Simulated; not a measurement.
# How long does CCSD(T) take for C4H8Si?

C4H8Si (SMILES [SiH3]C=C1CC1) has 13 atoms, and is taken here as neutral and with spin multiplicity 1. A run at the CCSD(T)/def2-TZVPP level (278 basis functions) needed 2.8 min, on 4 threads of an Arm Neoverse V2. Every run below took under five minutes.

Neighbour distances: Si–C 1.86 Å, C–C 1.32 to 1.53 Å, Si–H 1.49 Å, C–H 1.09 Å. Single points, computed with an electronic-structure code. Hardware for each run: 4 threads of an Arm Neoverse V2.

| Method | Basis | Energy (hartree) | Correlation energy (hartree) | HOMO–LUMO gap (eV) | Dipole (D) | Wall time | Notes |
| --- | --- | --- | --- | --- | --- | --- | --- |
| LDA | def2-TZVPP (278 functions) | −444.07280 | – | 4.87 | – | 1.2 s |  |
| BLYP | def2-TZVPP (278 functions) | −446.63461 | – | – | – | 2.0 s |  |
| B97M-V | def2-TZVPP (278 functions) | −446.65719 | – | 5.36 | – | 8.5 s |  |
| r²SCAN-D4 | def2-TZVPP (278 functions) | −446.59942 | – | 5.33 | 1.43 | 4.5 s | also forces |
| HSE06-D4 | def2-TZVPP (278 functions) | −446.39649 | – | 6.20 | – | 2.9 s |  |
| PBE0-D4 | def2-TZVPP (278 functions) | −446.41359 | – | 6.97 | – | 2.7 s |  |
| r²SCANh-D4 | def2-TZVPP (278 functions) | −446.59195 | – | 6.09 | – | 4.6 s |  |
| B2PLYP | def2-TZVPP (278 functions) | −446.45087 | – | – | – | 5.5 s | 9 frozen orbitals |
| MP2 | def2-QZVPP (538 functions) | −445.90010 | −0.82851 | – | – | 25 s | 9 frozen orbitals |
| RPA@PBE | def2-TZVPP (278 functions) | −446.33338 | −1.33102 | – | – | 4.8 s | 9 frozen orbitals |
| CCSD(T) | def2-TZVPP (278 functions) | −445.92204 | −0.86626 | – | – | 2.8 min | 9 frozen orbitals |

With matching settings and hardware, B2PLYP/def2-TZVPP took about 4.6 times as long as LDA/def2-TZVPP, RPA@PBE/def2-TZVPP about 4.0 times and CCSD(T)/def2-TZVPP about 140 times. No ratio to LDA/def2-TZVPP is drawn for r²SCAN-D4/def2-TZVPP or MP2/def2-QZVPP, since the runs differ in settings.

The CCSD(T)/def2-TZVPP run was launched with `dft run in.yaml --threads 4 --pin off --events-out ev --progress --plain --max-ram 10444MiB`.

Each time is the wall time of a single run on a shared host, where other jobs can slow it. The times of the program are those of a development build of December 2026. Unless noted, its times include a search for a lower state from other starts. Results belong to these settings; their convergence is not shown here.
